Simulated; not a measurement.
# How long does HSE06 take for Ga47N47Se?

The system is a supercell of composition Ga47N47Se with a charge of −2 per cell. A run at the HSE06 level (95 atoms, 1×1×1 shifted k mesh) finished in 35 s, on one NVIDIA H100 GPU and 4 threads of an AMD EPYC 7R13 (Zen 3), building on an earlier run.

Cell: 95 atoms, edges of 11.150, 11.150 and 10.487 Å, angles of 90°, 90° and 120°, 11.88 Å³ per atom. Single points with forces, computed with an electronic-structure code. Settings: no spin polarisation. Each one ran with one NVIDIA H100 GPU and 4 threads of an AMD EPYC 7R13 (Zen 3).

| Method | Basis | k mesh | Gap (eV) | Largest force (eV/Å) | Wall time | Notes |
| --- | --- | --- | --- | --- | --- | --- |
| PBE | PAW (an earlier set), 420 eV | 2×2×2 shifted | 1.74 | 0.047 | 17 s | started from an earlier run; also populations and analysis of states |
| r²SCAN | PAW (an earlier set), 500 eV | 1×1×1 shifted | 2.60 | 0.520 | 6.4 s |  |
| HSE06 | PAW (an earlier set), 420 eV | 1×1×1 shifted | 3.39 | 0.465 | 35 s | started from an earlier run; also populations and analysis of states |

No ratio to PBE is drawn for r²SCAN or HSE06, since the runs differ in settings.

Each time is the wall time of a single run on a host shared with other jobs, which makes it rough. Other jobs may have used the GPU too. The program was a development build of December 2026, and later builds may differ in speed. Gaps lie between the cell's highest filled and lowest empty level on the k mesh. Results belong to these settings; their convergence is not shown here.
